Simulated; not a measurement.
The cost of calculations on C18H38S

C18H38S has 57 atoms, and is taken here with a charge of +1 and with spin multiplicity 2. A run at the PBE-QIDH/def2-TZVP level (823 basis functions) needed 14 s, on one NVIDIA H100 GPU and 2 threads of an AMD EPYC 7R13 (Zen 3), building on an earlier run.

Neighbour distances: C–S 1.84 Å, C–C 1.53 to 1.54 Å, S–H 1.36 Å, C–H 1.11 to 1.12 Å. Single points, computed with an electronic-structure code. Settings: def2-TZVP (823 functions); unrestricted; no search from other starts; density fitting. Each one ran with one NVIDIA H100 GPU and 2 threads of an AMD EPYC 7R13 (Zen 3).

Method    Energy (hartree)  Wall time  Notes
PBE-D4    −1105.83295       11 s       started from an earlier run
PBE0-D4   −1105.97265       14 s
PBE-QIDH  −1105.70486       14 s       23 frozen orbitals; started from an earlier run

No ratio to PBE-D4 is drawn for PBE0-D4 or PBE-QIDH, because of different settings or a start from an earlier run.

The PBE-QIDH run was launched with:
    dft run in.yaml --threads 2 --pin off --events-out ev --progress --plain --max-ram 22528MiB --backend cuda --devices 0, --max-vram 18GiB

Each time is the wall time of a single run on a shared host, where other jobs can slow it. Other jobs may have used the GPU too. The program was a development build of December 2026, and later builds may differ in speed. The results hold for the settings shown, and need not be converged.
